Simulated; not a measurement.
# C3H9Al: results and run times by method

C3H9Al has 13 atoms, and is taken here as neutral and with spin multiplicity 1. A run at the CCSD(T)/def2-TZVPP level (261 basis functions) took 92 s, on 4 threads of an Arm Neoverse V2.

Neighbour distances: Al–C 1.83 to 2.19 Å, Al–H 1.73 Å, C–H 1.09 Å. The geometry comes from a search for a transition state. Single points, run with an electronic-structure code. Hardware for each run: 4 threads of an Arm Neoverse V2.

| Method | Basis | Energy (hartree) | Correlation energy (hartree) | HOMO–LUMO gap (eV) | Wall time | Notes |
| --- | --- | --- | --- | --- | --- | --- |
| BLYP-D4 | def2-TZVPP (261 functions) | −362.06019 | – | – | 1.7 s |  |
| PBE-D4 | def2-TZVPP (261 functions) | −361.81271 | – | – | 1.6 s |  |
| B97M-V | def2-TZVPP (261 functions) | −362.05899 | – | – | 7.0 s |  |
| r²SCAN-D4 | def2-TZVPP (261 functions) | −362.01411 | – | – | 3.3 s |  |
| HF | STO-3G (33 functions) | −356.26271 | – | – | 0.10 s |  |
| B3LYP-D4 | def2-TZVPP (261 functions) | −362.16063 | – | – | 1.9 s |  |
| PBE0-D4 | def2-TZVPP (261 functions) | −361.85218 | – | 4.51 | 2.3 s |  |
| ωB97M-V | def2-TZVPP (261 functions) | −362.00937 | – | – | 7.5 s |  |
| B2PLYP | def2-TZVPP (261 functions) | −361.87218 | – | – | 4.3 s | 8 frozen orbitals |
| MP2 | def2-QZVPP (511 functions) | −361.38061 | −0.69195 | – | 20 s | 8 frozen orbitals |
| RPA@PBE | def2-TZVPP (261 functions) | −361.75765 | −1.12446 | – | 5.5 s | 8 frozen orbitals |
| CCSD(T) | def2-TZVPP (261 functions) | −361.40227 | −0.72683 | – | 92 s | 8 frozen orbitals |

On like hardware and at like settings, B2PLYP/def2-TZVPP took about 2.6 times as long as PBE-D4/def2-TZVPP, RPA@PBE/def2-TZVPP about 3.3 times and CCSD(T)/def2-TZVPP about 56 times. No ratio to PBE-D4/def2-TZVPP is drawn for MP2/def2-QZVPP, since the runs differ in settings.

The CCSD(T)/def2-TZVPP run was launched with `dft run in.yaml --threads 4 --pin off --events-out ev --progress --plain --max-ram 9574MiB`.

Times are wall-clock times, each measured once on a shared host, where other jobs can slow it. The program was a development build of December 2026, and later builds may differ in speed. Unless noted, its times include a search for a lower state from other starts. Results belong to these settings; their convergence is not shown here.
